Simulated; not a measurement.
# C4H7FSi: results and run times by method

C4H7FSi (SMILES C#CC[SiH2]CF) has 13 atoms, and is taken here as neutral and with spin multiplicity 1. A run at the CCSD(T)/def2-TZVPP level (295 basis functions) needed 15 min, on 4 threads of an Arm Neoverse V1.

Neighbour distances include: Si–C 1.89 Å, C–F 1.39 Å, C–C 1.20 to 1.44 Å, Si–H 1.49 Å. Single points, run with an electronic-structure code. Each one ran with 4 threads of an Arm Neoverse V1.

| Method | Basis | Energy (hartree) | Correlation energy (hartree) | HOMO–LUMO gap (eV) | Dipole (D) | Wall time | Notes |
| --- | --- | --- | --- | --- | --- | --- | --- |
| LDA | def2-TZVPP (295 functions) | −542.73699 | – | 5.92 | – | 1.6 s |  |
| BLYP-D4 | def2-TZVPP (295 functions) | −545.94663 | – | 5.97 | – | 2.9 s |  |
| B97M-V | def2-TZVPP (295 functions) | −545.90263 | – | 6.47 | – | 13 s |  |
| r²SCAN-D4 | def2-TZVPP (295 functions) | −545.84499 | – | 6.57 | 1.15 | 6.5 s | also forces |
| HSE06-D4 | def2-TZVPP (295 functions) | −545.58288 | – | 7.29 | – | 4.5 s |  |
| PBE0-D4 | def2-TZVPP (295 functions) | −545.60354 | – | 8.07 | – | 3.9 s |  |
| ωB97X-V | def2-TZVPP (295 functions) | −545.88491 | – | 12.36 | – | 11 s |  |
| PBE-QIDH | def2-TZVPP (295 functions) | −545.47368 | – | – | – | 8.0 s | 10 frozen orbitals |
| MP2 | def2-QZVPP (565 functions) | −545.07212 | −1.08940 | – | – | 36 s | 10 frozen orbitals |
| RPA@PBE | def2-TZVPP (295 functions) | −545.55848 | −1.66197 | – | – | 7.5 s | 10 frozen orbitals |
| CCSD(T) | def2-TZVPP (295 functions) | −545.06645 | −1.10383 | – | – | 15 min | 10 frozen orbitals |

With matching settings and hardware, PBE-QIDH/def2-TZVPP took about 4.9 times as long as LDA/def2-TZVPP, RPA@PBE/def2-TZVPP about 4.6 times and CCSD(T)/def2-TZVPP about 560 times. No ratio to LDA/def2-TZVPP is drawn for r²SCAN-D4/def2-TZVPP or MP2/def2-QZVPP, since the runs differ in settings.

The CCSD(T)/def2-TZVPP run was launched with `dft run in.yaml --threads 4 --pin off --events-out ev --progress --plain --max-ram 10444MiB`.

Each time is the wall time of a single run on a shared host, where other jobs can slow it. The times of the program are those of a development build of December 2026. Unless noted, its times include a search for a lower state from other starts. The results hold for the settings shown, and need not be converged.
